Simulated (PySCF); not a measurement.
# Timings for C4H3BrF4O: WP04 and B3LYP

C4H3BrF4O (SMILES FC(Br)=CCOC(F)(F)F) has 13 atoms, and is taken here as neutral and with spin multiplicity 1. A run at the B3LYP/def2-SVP level (173 basis functions) took 11 s in PySCF, on 1 thread of an Arm Neoverse V1. Every run below took under a minute.

Neighbour distances include: C–Br 1.89 Å, C–F 1.32 to 1.35 Å, C–O 1.32 to 1.43 Å, C–C 1.32 to 1.49 Å. NMR calculation, computed with PySCF 2.14.0 (with in-house routines). Settings: pcSseg-1 (209 functions); density fitting. WP04 took 33 s on 1 thread of an Arm Neoverse V1. Result: mean C shielding 53.3 ppm, mean H shielding 27.17 ppm, HOMO–LUMO gap 6.19 eV.

The geometry is the same as above. Single point, run with PySCF 2.14.0 (with in-house routines). Settings: def2-SVP (173 functions); density fitting. B3LYP took 11 s on 1 thread of an Arm Neoverse V1. Result: energy −3202.18695 hartree, HOMO–LUMO gap 6.95 eV, dipole 2.89 D.

Each time is the wall time of a single run on a shared host, where other jobs can slow it. The results hold for the settings shown, and need not be converged.
